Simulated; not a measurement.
# Timings for SiH3Te: PBE, CCSD(T) and more

SiH3Te (SMILES [SiH2+][TeH]) has 5 atoms, and is taken here with a charge of +1 and with spin multiplicity 1. A run at the CCSD(T)/def2-TZVPP level (134 basis functions) needed 14 s, on 2 threads of an Arm Neoverse V1. Every run below took under a minute.

Neighbour distances: Si–Te 2.36 Å, Te–H 1.66 Å, Si–H 1.47 Å. Single points, computed with an electronic-structure code. Settings: def2-TZVPP (134 functions); core potential. Each run used 2 threads of an Arm Neoverse V1.

| Method | Energy (hartree) | Correlation energy (hartree) | HOMO–LUMO gap (eV) | Wall time | Notes |
| --- | --- | --- | --- | --- | --- |
| PBE-D4 | −558.87637 | – | – | 1.1 s |  |
| r²SCAN-D4 | −559.10796 | – | – | 2.3 s |  |
| B3LYP-D4 | −559.15091 | – | – | 1.4 s |  |
| PBE0-D4 | −558.92024 | – | 4.60 | 1.4 s |  |
| ωB97M-V | −558.96987 | – | – | 5.5 s |  |
| CCSD(T) | −558.00232 | −0.58510 | – | 14 s | 9 frozen orbitals |

At the same numerical settings on the same kind of machine, r²SCAN-D4 took about 2.1 times as long as PBE-D4, ωB97M-V about 5.0 times and CCSD(T) about 12 times.

The CCSD(T) run was launched with `dft run in.yaml --threads 2 --pin off --events-out ev --progress --plain --max-ram 4352MiB`.

Each time is the wall time of a single run on a host shared with other jobs, which makes it rough. The program was a development build of December 2026, and later builds may differ in speed. Unless noted, its times include a search for a lower state from other starts. Results belong to these settings; their convergence is not shown here.
